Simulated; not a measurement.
# How long does HSE06 take for VZn16Si15P32?

The system is a supercell of composition VZn16Si15P32. A run at the HSE06 level (64 atoms, 1×1×1 shifted k mesh) took 36 s, on one NVIDIA GB200 GPU and 8 threads of an Arm Neoverse V2. Every run below took under a minute.

Cell: 64 atoms, edges of 10.705, 10.705 and 10.445 Å, angles of 90°, 18.70 Å³ per atom. Single points with forces, populations and analysis of states, computed with an electronic-structure code. Settings: a 1×1×1 shifted k mesh; spin-polarised; symmetry off. Each run used one NVIDIA GB200 GPU and 8 threads of an Arm Neoverse V2.
- r²SCAN (plane waves to 500 eV with PAW): 9.7 s; gap 0.72 eV, largest force 0.294 eV/Å, net moment 1.00 μB
- HSE06 (plane waves to 420 eV with PAW): 36 s; largest force 0.375 eV/Å

No ratio is drawn from the two times, since the runs differ in settings. At one k point in this cell, the results of HSE06 may be off.

The HSE06 run was launched with `dft run in.yaml --threads 8 --pin off --max-ram 118750MiB --runs-dir r --events-out ev --progress --plain --backend cuda --devices 0, --max-vram 170GiB`.

Times are wall-clock times, each measured once on a host shared with other jobs, which makes it rough. Other jobs may have used the GPU too. The program was a development build of December 2026, and later builds may differ in speed. With spin, its times can include a search for a lower state. Gaps lie between the cell's highest filled and lowest empty level on the k mesh. The results hold for the settings shown, and need not be converged.
